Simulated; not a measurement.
# The cost of calculations on C2H6FGeN

C2H6FGeN (SMILES [CH3][GeH2][C](=N)F) has 11 atoms, and is taken here as neutral and with spin multiplicity 3, which need not be its ground state. A run at the PBE0/cc-pVTZ level (247 basis functions) took 19 s, on 4 threads of an Arm Neoverse V2.

Neighbour distances include: Ge–C 1.95 to 1.98 Å, C–F 1.35 Å, C–N 1.25 Å, Ge–H 1.54 Å. Single points, run with an electronic-structure code. Settings: unrestricted. Each one ran with 4 threads of an Arm Neoverse V2.

| Method | Basis | Energy (hartree) | Dipole (D) | Wall time | Notes |
| --- | --- | --- | --- | --- | --- |
| LC-ωPBE | def2-TZVPP (256 functions) | −2310.91303 | – | 14 s |  |
| PBE0 | cc-pVTZ (247 functions) | −2310.83698 | 2.34 | 19 s | also forces |

No cost ratio is given, since the runs differ in settings.

The PBE0/cc-pVTZ run was launched with `dft run in.yaml --threads 4 --pin off --events-out ev --progress --plain --max-ram 10444MiB`.

Times are wall-clock times, each measured once on a shared host, where other jobs can slow it. The program was a development build of December 2026, and later builds may differ in speed. Unless noted, its times include a search for a lower state from other starts. The results hold for the settings shown, and need not be converged.
